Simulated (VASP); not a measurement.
# What PBE and r²SCAN cost for Be3Rh

The system is a crystal of composition Be3Rh. A relaxation of cell and atoms at the r²SCAN level (8 atoms, 6×6×6 k mesh) needed 9.6 min in VASP, with 1 MPI rank on an Intel Xeon Platinum 8375C (Ice Lake).

Starting cell: 8 atoms, space group P6_3/mmc, edges of 4.809, 4.809 and 3.743 Å, angles of 90°, 90° and 120°, 9.37 Å³ per atom. Relaxations of cell and atoms, run with VASP 6.6.1. Settings: no spin polarisation.

| Method | Basis | k mesh | Relaxed volume (Å³/atom) | Gap (eV) | Wall time | Hardware |
| --- | --- | --- | --- | --- | --- | --- |
| PBE | PAW (Be, Rh_pv), 600 eV | 9×9×10 | 9.43 | none | 10 min | 1 MPI rank, AMD EPYC 7R13 (Zen 3) |
| PBEsol | PAW (Be, Rh_pv), 600 eV | 6×6×7 | 9.25 | none | 1.7 min | 1 MPI rank, Intel Xeon (Emerald Rapids) |
| r²SCAN | PAW (Be, Rh_pv), 660 eV | 6×6×6 | 9.36 | none | 9.6 min | 1 MPI rank, Intel Xeon Platinum 8375C (Ice Lake) |

No ratio to PBE is drawn for r²SCAN, since the runs differ in hardware and settings. The time of r²SCAN includes a first relaxation with PBE, which took 2.9 min.

Each step of the r²SCAN run was launched with `mpirun -np 1 vasp_std > vasp.out`.

Each time is the wall time of a single run on a shared host, where other jobs can slow it. Results belong to these settings; their convergence is not shown here.
